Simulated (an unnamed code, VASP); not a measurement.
# How long does r²SCAN take for GeTeS4?

The system is a crystal of composition GeTeS4. A relaxation of cell and atoms at the r²SCAN+rVV10 level (6 atoms, 4×6×4 k mesh) took 2.5 min in the unnamed code, on 2 threads of an Arm Neoverse V1.

Starting cell: 6 atoms, space group P2/m, edges of 5.723, 3.609 and 6.207 Å, angles of 90°, 90.3° and 90°, 21.37 Å³ per atom. Relaxation of cell and atoms, computed with the unnamed code. Settings: plane waves to 500 eV with PAW; a 4×6×4 k mesh; no spin polarisation. r²SCAN+rVV10 took 2.5 min on 2 threads of an Arm Neoverse V1. Result: relaxed volume 21.66 Å³/atom, no gap.

The cell is the same as at the start above. Single point with forces, stress and fields on a grid, run with VASP 6.6.1. Settings: plane waves to 500 eV with PAW (Ge_d, S, Te); a 4×6×4 k mesh; no spin polarisation; PBEsol. Result: no gap, pressure −0.1 GPa.

The r²SCAN+rVV10 run was launched with `dft run input.yaml --threads 2 --pin off --max-ram 2211MiB --backend cpu --events-out ev --progress --plain --runs-dir out`.

Times are wall-clock times, each measured once on a host shared with other jobs, which makes it rough. The times of the unnamed code are those of a development build of December 2026. The results hold for the settings shown, and need not be converged.
